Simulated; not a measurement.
# Timings for Ti2Si: PBE and r²SCAN

The system is a crystal of composition Ti2Si. A run at the r²SCAN level (6 atoms, 8×8×6 k mesh) took 23 s, on 1 thread of an Intel Xeon at 2.7 GHz. Every run below took under five minutes.

Starting cell: 6 atoms, space group P4/nmm, edges of 3.648, 3.648 and 7.116 Å, angles of 90°, 15.79 Å³ per atom. Relaxation of cell and atoms, computed with an electronic-structure code. Settings: plane waves to 420 eV with PAW; an 8×8×6 k mesh; no spin polarisation. PBE took 64 s on 1 thread of an Intel Xeon at 2.7 GHz. Result: relaxed volume 15.80 Å³/atom, no gap.

Another cell: 6 atoms, space group P4/nmm, edges of 3.657, 3.657 and 7.092 Å, angles of 90°, 15.80 Å³ per atom. Single point with forces and stress, computed with an electronic-structure code. Settings: plane waves to 500 eV with PAW; an 8×8×6 k mesh; no spin polarisation. r²SCAN took 23 s on 1 thread of an Intel Xeon at 2.7 GHz. Result: no gap, pressure −1.3 GPa, largest force 0.052 eV/Å.

The r²SCAN run was launched with `dft run input.yaml --threads 1 --pin off --max-ram 2560MiB --backend cpu --events-out ev --progress --plain --runs-dir out`.

Times are wall-clock times, each measured once on a shared host, where other jobs can slow it. The program was a development build of December 2026, and later builds may differ in speed. The results hold for the settings shown, and need not be converged.
